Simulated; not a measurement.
# The cost of calculations on C2H7O3

C2H7O3 (SMILES O.[H][O+]=C(C)O) has 12 atoms, and is taken here with a charge of +1 and with spin multiplicity 1. A run at the r²SCAN-D4/def2-SVP level (105 basis functions) took 1.6 s, on 2 threads of an Arm Neoverse V1. Every run below took under ten seconds.

Neighbour distances: C–O 1.27 to 1.29 Å, C–C 1.48 Å, O–H 0.96 to 0.98 Å, C–H 1.09 Å. No bond of normal length joins C2H5O2 and H2O, which come within 2.21 Å. Single points, computed with an electronic-structure code. Each run used 2 threads of an Arm Neoverse V1.

| Method | Basis | Energy (hartree) | Wall time | Notes |
| --- | --- | --- | --- | --- |
| r²SCAN-D4 | def2-SVP (105 functions) | −305.45485 | 1.6 s | no search from other starts |
| HF | STO-3G (32 functions) | −300.19383 | 0.14 s |  |

No ratio is drawn from the two times, since the runs differ in settings.

The r²SCAN-D4/def2-SVP run was launched with `dft run input.yaml --threads 2 --pin off --max-ram 4350MiB --events-out events.jsonl --progress --plain --runs-dir runs`.

Each time is the wall time of a single run on a shared host, where other jobs can slow it. The times of the program are those of a development build of December 2026. Unless noted, its times include a search for a lower state from other starts. Results belong to these settings; their convergence is not shown here.
